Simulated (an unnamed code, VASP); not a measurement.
# NaAg2H3: results and run times by method

The system is a crystal of composition NaAg2H3. A relaxation of cell and atoms at the r²SCAN+rVV10 level (6 atoms, 6×6×8 k mesh) took 67 min in VASP, with 1 MPI rank on an AMD EPYC (Zen 5).

Starting cell: 6 atoms, space group Cmmm, edges of 6.201, 6.201 and 3.141 Å, angles of 90°, 90° and 144.5°, 11.70 Å³ per atom. Relaxation of cell and atoms, computed with VASP 6.6.1. Settings: plane waves to 550 eV with PAW (Ag, H, Na_pv); a 6×6×8 k mesh; no spin polarisation. r²SCAN+rVV10 took 67 min with 1 MPI rank on an AMD EPYC (Zen 5). Result: relaxed volume 11.73 Å³/atom, no gap.

The time of r²SCAN+rVV10 includes a first relaxation with PBE, which took 13 min.

Starting cell: 12 atoms, space group P1, edges of 5.371, 5.333 and 6.294 Å, angles of 90.4°, 90.4° and 122.4°, 12.68 Å³ per atom. Relaxation of cell and atoms, computed with the unnamed code. Settings: plane waves to 420 eV with PAW; a 4×4×4 k mesh; no spin polarisation; PBEsol. Result: relaxed volume 12.66 Å³/atom, gap 1.38 eV.

Each step of the r²SCAN+rVV10 run was launched with `mpirun -np 1 vasp_std > vasp.out`.

Times are wall-clock times, each measured once on a host shared with other jobs, which makes it rough. Gaps are read on the k mesh, which can miss the band edges. The results hold for the settings shown, and need not be converged.
